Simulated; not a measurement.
# The cost of calculations on B2NH5O

B2NH5O (SMILES [BH3-][NH2+]B=O) has 9 atoms, and is taken here as neutral and with spin multiplicity 1. A run at the r²SCAN-D4/def2-SVP level (81 basis functions) needed 1.1 s, on 2 threads of an Arm Neoverse V1. Every run below took under ten seconds.

Neighbour distances: B–O 1.19 Å, B–N 1.42 to 1.74 Å, N–H 1.01 Å, B–H 1.18 to 1.19 Å. Single points, computed with an electronic-structure code. Each run used 2 threads of an Arm Neoverse V1.

| Method | Basis | Energy (hartree) | Wall time | Notes |
| --- | --- | --- | --- | --- |
| r²SCAN-D4 | def2-SVP (81 functions) | −182.48832 | 1.1 s | no search from other starts |
| HF | STO-3G (25 functions) | −179.29623 | 0.10 s |  |

No cost ratio is given, since the runs differ in settings.

The r²SCAN-D4/def2-SVP run was launched with `dft run input.yaml --threads 2 --pin off --max-ram 4350MiB --events-out events.jsonl --progress --plain --runs-dir runs`.

Times are wall-clock times, each measured once on a host shared with other jobs, which makes it rough. The program was a development build of December 2026, and later builds may differ in speed. Unless noted, its times include a search for a lower state from other starts. The results hold for the settings shown, and need not be converged.
